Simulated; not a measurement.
# How long does CCSDT(Q) take for Ga2HCl?

Ga2HCl has 4 atoms, and is taken here as neutral and with spin multiplicity 5, which need not be its ground state. A run at the CCSDT(Q)/cc-pVDZ level (77 basis functions) finished in 2.8 min, on 1 thread of an Arm Neoverse V2. Every run below took under five minutes.

Neighbour distances: Ga–Ga 2.48 Å, Ga–Cl 2.16 Å, Ga–H 1.56 Å. Single points, computed with an electronic-structure code. Settings: cc-pVDZ (77 functions); unrestricted. Hardware for each run: 1 thread of an Arm Neoverse V2.

| Method | Energy (hartree) | Correlation energy (hartree) | Wall time | Notes |
| --- | --- | --- | --- | --- |
| PBE | −4309.51837 | – | 16 s |  |
| r²SCAN | −4310.24167 | – | 30 s |  |
| HF | −4306.41607 | – | 5.5 s |  |
| B3LYP | −4310.39382 | – | 6.5 s |  |
| PBE0 | −4309.63225 | – | 7.5 s |  |
| ωB97M-V | −4310.04139 | – | 28 s |  |
| B2PLYP | −4309.29830 | – | 7.5 s | 33 frozen orbitals |
| RPA@PBE | −4306.75466 | −0.42630 | 23 s | 33 frozen orbitals |
| CCSD(T) | −4306.65292 | −0.23685 | 76 s | 33 frozen orbitals |
| CCSDT(Q) | −4306.65528 | −0.23920 | 2.8 min | 33 frozen orbitals |

No ratio to PBE is drawn for the higher levels, because of searches for a lower state. CCSDT(Q) lies 2.36 millihartree below CCSD(T).

The CCSDT(Q) run was launched with `dft run in.yaml --threads 1 --pin off --events-out ev --progress --plain --max-ram 2393MiB`.

Each time is the wall time of a single run on a host shared with other jobs, which makes it rough. The times of the program are those of a development build of December 2026. Unless noted, its times include a search for a lower state from other starts. Results belong to these settings; their convergence is not shown here.
